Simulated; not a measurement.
# AlSi2H4O at 2 levels of theory: results, times and hardware

AlSi2H4O has 8 atoms, and is taken here as neutral and with spin multiplicity 2. A run at the r²SCAN-D4/def2-SVP level (88 basis functions) took 4.8 s, on 2 threads of an Intel Xeon Platinum 8259CL (Cascade Lake). Every run below took under ten seconds.

Neighbour distances include: Si–Si 2.35 Å, Al–Si 2.80 Å, Si–O 1.56 Å, Al–O 1.79 Å. Single points, computed with an electronic-structure code. Settings: unrestricted. Each run used 2 threads of an Intel Xeon Platinum 8259CL (Cascade Lake).
- r²SCAN-D4 (def2-SVP, 88 functions; no search from other starts): 4.8 s; energy −898.56278 hartree
- HF (STO-3G, 36 functions): 0.48 s; energy −886.30344 hartree

No cost ratio is given, since the runs differ in settings.

The r²SCAN-D4/def2-SVP run was launched with `dft run input.yaml --threads 2 --pin off --max-ram 4350MiB --events-out events.jsonl --progress --plain --runs-dir runs`.

Times are wall-clock times, each measured once on a host shared with other jobs, which makes it rough. The times of the program are those of a development build of December 2026. Unless noted, its times include a search for a lower state from other starts. Results belong to these settings; their convergence is not shown here.
